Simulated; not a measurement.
# What r²SCAN and CCSD(T) cost for C6H9NO

C6H9NO (SMILES NC1=C(O)C=CCC1) has 17 atoms, and is taken here as neutral and with spin multiplicity 1. A run at the CCSD(T)/def2-SVP level (157 basis functions) needed 2.3 min, on 2 threads of an Intel Xeon at 2.5 GHz (Skylake/Cascade Lake). Every run below took under five minutes.

Neighbour distances include: C–O 1.38 Å, C–N 1.41 Å, C–C 1.36 to 1.54 Å, O–H 0.98 Å. Single points, computed with an electronic-structure code. Hardware for each run: 2 threads of an Intel Xeon at 2.5 GHz (Skylake/Cascade Lake).
- MP2 (def2-TZVPP, 374 functions; 8 frozen orbitals): 57 s; energy −363.28282 hartree, correlation energy −1.42786 hartree
- CCSD(T) (def2-SVP, 157 functions; 8 frozen orbitals): 2.3 min; energy −362.71568 hartree, correlation energy −1.26844 hartree

No cost ratio is given, since the runs differ in settings.

Another geometry was used too. Neighbour distances include: C–O 1.38 Å, C–N 1.41 Å, C–C 1.33 to 1.53 Å, O–H 0.96 Å. Single point, computed with an electronic-structure code. Settings: def2-SVP (157 functions); no search from other starts. r²SCAN-D4 took 6.0 s on 2 threads of an Intel Xeon at 2.5 GHz (Skylake/Cascade Lake). Result: energy −363.52456 hartree, HOMO–LUMO gap 3.18 eV.

The CCSD(T)/def2-SVP run was launched with `dft run input.yaml --threads 2 --pin off --max-ram 5220MiB --events-out events.jsonl --progress --plain --runs-dir runs`.

Each time is the wall time of a single run on a shared host, where other jobs can slow it. The program was a development build of December 2026, and later builds may differ in speed. Unless noted, its times include a search for a lower state from other starts. The results hold for the settings shown, and need not be converged.
